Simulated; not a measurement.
# Timings for LaPtGa3: PBE, r²SCAN and more

The system is a crystal of composition LaPtGa3. A relaxation of cell and atoms at the r²SCAN level (5 atoms, 10×10×10 k mesh) took 30 s, on 8 threads of an Intel Xeon 6975P-C (Granite Rapids). Every run below took under a minute.

Starting cell: 5 atoms, space group I-4m2, edges of 6.120 Å, angles of 138.6°, 138.6° and 59.9°, 19.81 Å³ per atom. Relaxations of cell and atoms, run with an electronic-structure code. Settings: a 10×10×10 k mesh; no spin polarisation. Hardware for each run: 8 threads of an Intel Xeon 6975P-C (Granite Rapids).

| Method | Basis | Relaxed volume (Å³/atom) | Gap (eV) | Wall time | Notes |
| --- | --- | --- | --- | --- | --- |
| PBE | PAW, 420 eV | 20.07 | none | 20 s |  |
| PBEsol | PAW, 420 eV | 19.14 | none | 19 s |  |
| r²SCAN | PAW, 500 eV | 19.63 | none | 30 s | also fields on a grid |

No ratio to PBE is drawn for r²SCAN, since the runs differ in settings.

The r²SCAN run was launched with `dft run input.yaml --threads 8 --pin off --max-ram 14336MiB --backend cpu --events-out ev --progress --plain --runs-dir out`.

Times are wall-clock times, each measured once on a host shared with other jobs, which makes it rough. The times of the program are those of a development build of December 2026. Results belong to these settings; their convergence is not shown here.
